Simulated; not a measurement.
NaTl at 2 levels of theory: results, times and hardware

The system is a crystal of composition NaTl. A run at the r²SCAN level (2 atoms, 14×14×10 k mesh) took 44 s, on 1 thread of an AMD EPYC 7R43 (Zen 3).

Cell: 2 atoms, space group Cmmm, edges of 3.438, 3.438 and 4.927 Å, angles of 90°, 90° and 94.9°, 29.00 Å³ per atom. Single points with forces and stress, run with an electronic-structure code. Settings: a 14×14×10 k mesh; no spin polarisation. Each run used 1 thread of an AMD EPYC 7R43 (Zen 3).

Method  Basis        Gap (eV)  Pressure (GPa)  Wall time  Notes
PBE     PAW, 420 eV  none      0.0             51 s       also bands on a path, DOS, Bader charges and populations
r²SCAN  PAW, 500 eV  none      −1.1            44 s

No cost ratio is given, since the runs differ in settings.

The r²SCAN run was launched with:
    dft run input.yaml --threads 1 --pin off --max-ram 2560MiB --backend cpu --events-out ev --progress --plain --runs-dir out

Times are wall-clock times, each measured once on a host shared with other jobs, which makes it rough. The times of the program are those of a development build of December 2026. The results hold for the settings shown, and need not be converged.
